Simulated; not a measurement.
# B6H4F2 at 9 levels of theory: results, times and hardware

B6H4F2 has 12 atoms, and is taken here with a charge of −2 and with spin multiplicity 1. A run at the CCSD(T)/def2-SVPD level (198 basis functions) needed 73 s, on 4 threads of an Intel Xeon at 2.7 GHz, building on an earlier run. Every run below took under five minutes.

Neighbour distances: B–F 1.44 Å, B–B 1.73 to 1.75 Å, B–H 1.23 Å. Single points, run with an electronic-structure code. Settings: no search from other starts; started from an earlier run. Each run used 4 threads of an Intel Xeon at 2.7 GHz.

| Method | Basis | Energy (hartree) | Correlation energy (hartree) | HOMO–LUMO gap (eV) | Wall time | Notes |
| --- | --- | --- | --- | --- | --- | --- |
| BLYP-D4 | def2-TZVPD (338 functions) | −351.33455 | – | 1.78 | 6.5 s |  |
| PBE-D4 | def2-TZVPD (338 functions) | −351.01622 | – | 1.92 | 4.8 s |  |
| B97M-V | def2-TZVPD (338 functions) | −351.45205 | – | 2.10 | 13 s |  |
| r²SCAN-D4 | def2-TZVPD (338 functions) | −351.25701 | – | 2.48 | 8.0 s |  |
| BHLYP-D4 | def2-TZVPD (338 functions) | −351.26509 | – | 4.32 | 6.0 s |  |
| PBE0-D4 | def2-TZVPD (338 functions) | −351.04765 | – | 3.24 | 11 s | also forces |
| MP2 | def2-TZVPD (338 functions) | −350.62933 | −1.20258 | – | 12 s | 8 frozen orbitals |
| RPA@PBE | def2-TZVPD (338 functions) | −351.23319 | −1.87488 | – | 17 s | 8 frozen orbitals |
| CCSD(T) | def2-SVPD (198 functions) | −350.11675 | −1.07444 | – | 73 s | 8 frozen orbitals |

No ratio to PBE-D4/def2-TZVPD is drawn for the higher levels, because of different settings or a start from an earlier run. The highest filled level lies above zero in at least one run, where the extra charge is then held only by the finite basis.

The CCSD(T)/def2-SVPD run was launched with `dft run in.yaml --threads 4 --pin off --events-out ev --progress --plain --max-ram 4787MiB`.

Times are wall-clock times, each measured once on a host shared with other jobs, which makes it rough. The program was a development build of December 2026, and later builds may differ in speed. Results belong to these settings; their convergence is not shown here.
